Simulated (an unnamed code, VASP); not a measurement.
What HSE06 cost for In10Al2N12

The system is an interface cell of composition In10Al2N12. A run at the HSE06+SOC level (24 atoms, 3×4×1 k mesh) finished in 40 s in the unnamed code, on one NVIDIA GB200 GPU and 8 threads of an Arm Neoverse V2.

Cell: 24 atoms, edges of 4.984, 3.114 and 19.986 Å, angles of 90°. Single point with forces, populations and analysis of states, run with the unnamed code. Settings: plane waves to 420 eV with PAW; a 3×4×1 k mesh; noncollinear spin. HSE06+SOC took 40 s on one NVIDIA GB200 GPU and 8 threads of an Arm Neoverse V2. Result: gap 0.75 eV, largest force 0.133 eV/Å.

The cell is the same as above. Single point with forces and stress, run with VASP 6.6.1. Settings: plane waves to 520 eV with PAW (Al, In_d, N); a 4×6×1 k mesh; no spin polarisation; PBEsol with 1 MPI rank on an Intel Xeon. Result: gap 0.08 eV, largest force 0.039 eV/Å.

The HSE06+SOC run was launched with:
    dft run in.yaml --threads 8 --pin off --max-ram 118750MiB --runs-dir r --events-out ev --progress --plain --backend cuda --devices 0, --max-vram 170GiB

Times are wall-clock times, each measured once on a host shared with other jobs, which makes it rough. Other jobs may have used the GPU too. The unnamed code was a development build of December 2026, and later builds may differ in speed. With spin, its times can include a search for a lower state. Gaps lie between the cell's highest filled and lowest empty level on the k mesh. The results hold for the settings shown, and need not be converged.
